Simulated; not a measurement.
What PBE and CCSD(T) cost for C3H10SSi

C3H10SSi (SMILES CC[SiH2]CS) has 15 atoms, and is taken here as neutral and with spin multiplicity 1. A run at the CCSD(T)/def2-TZVPP level (317 basis functions) needed 4.9 s, on one NVIDIA H100 GPU and 2 threads of an AMD EPYC 7R13 (Zen 3). Every run below took under ten seconds.

Neighbour distances include: C–S 1.81 Å, Si–C 1.88 Å, C–C 1.53 Å, S–H 1.34 Å. Single points, computed with an electronic-structure code. Hardware for each run: one NVIDIA H100 GPU and 2 threads of an AMD EPYC 7R13 (Zen 3).

Method     Basis                       Energy (hartree)  Correlation energy (hartree)  HOMO–LUMO gap (eV)  Dipole (D)  Wall time  Notes
PBE-D4     def2-TZVPP (317 functions)  −807.60650        –                             4.90                1.46        2.3 s      also forces
r²SCAN-D4  def2-TZVPP (317 functions)  −807.96696        –                             5.49                1.54        2.9 s      also forces
PBE0-D4    def2-TZVPP (317 functions)  −807.69431        –                             7.03                –           2.1 s
ωB97M-V    def2-TZVPP (317 functions)  −807.97217        –                             10.95               1.45        3.6 s      also forces
ωB97X-V    def2-TZVPP (317 functions)  −807.95938        –                             11.42               –           3.1 s
B2PLYP     def2-TZVPP (317 functions)  −807.72603        –                             –                   –           2.9 s      13 frozen orbitals
MP2        def2-QZVPP (611 functions)  −806.88699        −0.89745                      –                   –           4.2 s      13 frozen orbitals
CCSD(T)    def2-TZVPP (317 functions)  −806.91006        −0.94664                      –                   –           4.9 s      13 frozen orbitals

No ratio to PBE-D4/def2-TZVPP is drawn for the higher levels, because of different settings or a GPU on a shared host.

The CCSD(T)/def2-TZVPP run was launched with:
    dft run in.yaml --threads 2 --pin off --events-out ev --progress --plain --max-ram 22528MiB --backend cuda --devices 0, --max-vram 18GiB

Each time is the wall time of a single run on a shared host, where other jobs can slow it. Other jobs may have used the GPU too. The program was a development build of December 2026, and later builds may differ in speed. Unless noted, its times include a search for a lower state from other starts. The results hold for the settings shown, and need not be converged.
